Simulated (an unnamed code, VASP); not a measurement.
How long does r²SCAN take for CeNi2Si2?

The system is a crystal of composition CeNi2Si2. A run at the r²SCAN level (5 atoms, 6×6×6 k mesh) finished in 33 min in VASP, with 1 MPI rank on an Intel Xeon Platinum 8375C (Ice Lake).

Cell: 5 atoms, space group I4/mmm, edges of 5.580 Å, angles of 137.6°, 137.6° and 61.6°, 15.63 Å³ per atom. Single point with forces and stress, computed with VASP 6.6.1. Settings: plane waves to 800 eV with PAW (Ce, Ni, Si); a 6×6×6 k mesh; no spin polarisation. r²SCAN took 33 min with 1 MPI rank on an Intel Xeon Platinum 8375C (Ice Lake). Result: no gap, pressure −2.8 GPa, largest force 0.039 eV/Å.

The time of r²SCAN includes a first step with PBE, which took 6.5 min.

Another cell: 5 atoms, space group I4/mmm, edges of 4.097, 4.097 and 5.660 Å, angles of 68.8°, 68.8° and 90°, 16.32 Å³ per atom. Single point with forces, stress, bands on a path, DOS, Bader charges, populations and fields on a grid, run with the unnamed code. Settings: plane waves to 420 eV with PAW; a 6×6×6 k mesh; no spin polarisation; started from an earlier run. Result: no gap, pressure −5.5 GPa, largest force 0.021 eV/Å.

Each step of the r²SCAN run was launched with:
    mpirun -np 1 vasp_std > vasp.out

Times are wall-clock times, each measured once on a shared host, where other jobs can slow it. Results belong to these settings; their convergence is not shown here.
